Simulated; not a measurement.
# The cost of calculations on Si20H28

Si20H28 has 48 atoms, and is taken here with a charge of +1 and with spin multiplicity 2. A run at the PBE0-D4/def2-SVP level (500 basis functions) finished in 11 s, on one NVIDIA H100 GPU and 2 threads of an AMD EPYC 7R13 (Zen 3). Every run below took under a minute.

Neighbour distances: Si–Si 2.35 to 2.36 Å, Si–H 1.51 Å. Single points, computed with an electronic-structure code. Settings: def2-SVP (500 functions); unrestricted; no search from other starts; density fitting. Hardware for each run: one NVIDIA H100 GPU and 2 threads of an AMD EPYC 7R13 (Zen 3).
- PBE-D4 (started from an earlier run): 7.5 s; energy −5801.92771 hartree
- PBE0-D4: 11 s; energy −5802.50777 hartree
- r²SCAN0-D4 (started from an earlier run): 12 s; energy −5804.28884 hartree

No ratio to PBE-D4 is drawn for PBE0-D4 or r²SCAN0-D4, because of different settings or a start from an earlier run.

The PBE0-D4 run was launched with `dft run in.yaml --threads 2 --pin off --events-out ev --progress --plain --max-ram 20480MiB --backend cuda --devices 0, --max-vram 18GiB`.

Times are wall-clock times, each measured once on a shared host, where other jobs can slow it. Other jobs may have used the GPU too. The times of the program are those of a development build of December 2026. The results hold for the settings shown, and need not be converged.
